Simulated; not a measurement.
# How long does PBE0 take for CuH6O3Cl?

CuH6O3Cl has 11 atoms, and is taken here as neutral and with spin multiplicity 1. A run at the PBE0-D4/def2-TZVP level (211 basis functions) needed 3.9 s, on 4 threads of an Arm Neoverse V2.

Neighbour distances: Cu–Cl 2.20 Å, Cu–O 2.02 to 2.03 Å, O–H 0.98 to 0.99 Å. Single points, run with an electronic-structure code. Settings: def2-TZVP (211 functions); no search from other starts. Each one ran with 4 threads of an Arm Neoverse V2.

| Method | Energy (hartree) | HOMO–LUMO gap (eV) | Wall time | Notes |
| --- | --- | --- | --- | --- |
| LDA | −2324.30520 | 1.33 | 1.5 s | started from an earlier run |
| PBE-D4 | −2329.52218 | 1.21 | 2.6 s | started from an earlier run |
| PBE0-D4 | −2329.55605 | 3.71 | 3.9 s |  |

No ratio to PBE-D4 is drawn for PBE0-D4, since the runs differ in settings.

The PBE0-D4 run was launched with `dft run in.yaml --threads 4 --pin off --events-out ev --progress --plain --max-ram 4787MiB`.

Times are wall-clock times, each measured once on a shared host, where other jobs can slow it. The times of the program are those of a development build of December 2026. The results hold for the settings shown, and need not be converged.
